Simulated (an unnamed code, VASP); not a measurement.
# Ba2HfO4 at 2 levels of theory: results, times and hardware

The system is a crystal of composition Ba2HfO4. A relaxation of cell and atoms at the r²SCAN+rVV10 level (7 atoms, 4×4×6 k mesh) took 73 min in VASP, with 1 MPI rank on an Intel Xeon.

Starting cell: 7 atoms, space group P4/mmm, edges of 6.330, 6.330 and 3.465 Å, angles of 90°, 19.83 Å³ per atom. Relaxation of cell and atoms, computed with VASP 6.6.1. Settings: plane waves to 660 eV with PAW (Ba_sv, Hf_pv, O); a 4×4×6 k mesh; no spin polarisation. r²SCAN+rVV10 took 73 min with 1 MPI rank on an Intel Xeon. Result: relaxed volume 20.50 Å³/atom, no gap.

The time of r²SCAN+rVV10 includes a first relaxation with PBE, which took 21 min.

Starting cell: 7 atoms, space group P4/mmm, edges of 5.869, 5.869 and 3.406 Å, angles of 90°, 16.76 Å³ per atom. Relaxation of cell and atoms, computed with the unnamed code. Further output: fields on a grid. Settings: plane waves to 420 eV with PAW; a 4×4×6 k mesh; no spin polarisation; PBEsol. Result: relaxed volume 19.83 Å³/atom, no gap.

Each step of the r²SCAN+rVV10 run was launched with `mpirun -np 1 vasp_std > vasp.out`.

Times are wall-clock times, each measured once on a shared host, where other jobs can slow it. The results hold for the settings shown, and need not be converged.
